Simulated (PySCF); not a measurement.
# The cost of calculations on C9H17FSi

C9H17FSi (SMILES FCC1([SiH]2CCCCC2)CC1) has 28 atoms, and is taken here as neutral and with spin multiplicity 1. An NMR calculation at the PBE0/pcSseg-1 level (279 basis functions) finished in 59 s in PySCF, on 2 threads of an Intel Xeon at 2.8 GHz.

Neighbour distances include: Si–C 1.88 to 1.89 Å, C–F 1.38 Å, C–C 1.49 to 1.53 Å, Si–H 1.50 Å. NMR calculations, run with PySCF 2.14.0 (with in-house routines). Settings: pcSseg-1 (279 functions); density fitting. Each run used 2 threads of an Intel Xeon at 2.8 GHz.
- PBE0 (also field gradients and fields on a grid): 59 s; mean C shielding 159.3 ppm, mean H shielding 29.78 ppm, HOMO–LUMO gap 8.78 eV
- WP04: 46 s; mean C shielding 145.8 ppm, mean H shielding 30.17 ppm, HOMO–LUMO gap 8.50 eV

No cost ratio is given, since the runs differ in settings.

Each time is the wall time of a single run on a shared host, where other jobs can slow it. Results belong to these settings; their convergence is not shown here.
